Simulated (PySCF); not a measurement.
# C11H8BrF at 2 levels of theory: results, times and hardware

C11H8BrF (SMILES FCc1cccc2cc(Br)ccc12) has 21 atoms, and is taken here as neutral and with spin multiplicity 1. A run at the B3LYP/def2-SVP level (240 basis functions) needed 26 s in PySCF, on 1 thread of an Arm Neoverse V2. Every run below took under a minute.

Neighbour distances: C–Br 1.91 Å, C–F 1.37 Å, C–C 1.36 to 1.50 Å, C–H 1.08 to 1.10 Å. NMR calculation, run with PySCF 2.14.0 (with in-house routines). Settings: 6-31G* (216 functions); density fitting. mPW1PW91 took 45 s on 1 thread of an Arm Neoverse V2. Result: mean C shielding 75.9 ppm, mean H shielding 25.06 ppm, HOMO–LUMO gap 5.07 eV.

The geometry is the same as above. Single point, computed with PySCF 2.14.0 (with in-house routines). Settings: def2-SVP (240 functions); density fitting. B3LYP took 26 s on 1 thread of an Arm Neoverse V2. Result: energy −3097.32261 hartree, HOMO–LUMO gap 4.66 eV, dipole 0.22 D.

Each time is the wall time of a single run on a shared host, where other jobs can slow it. The results hold for the settings shown, and need not be converged.
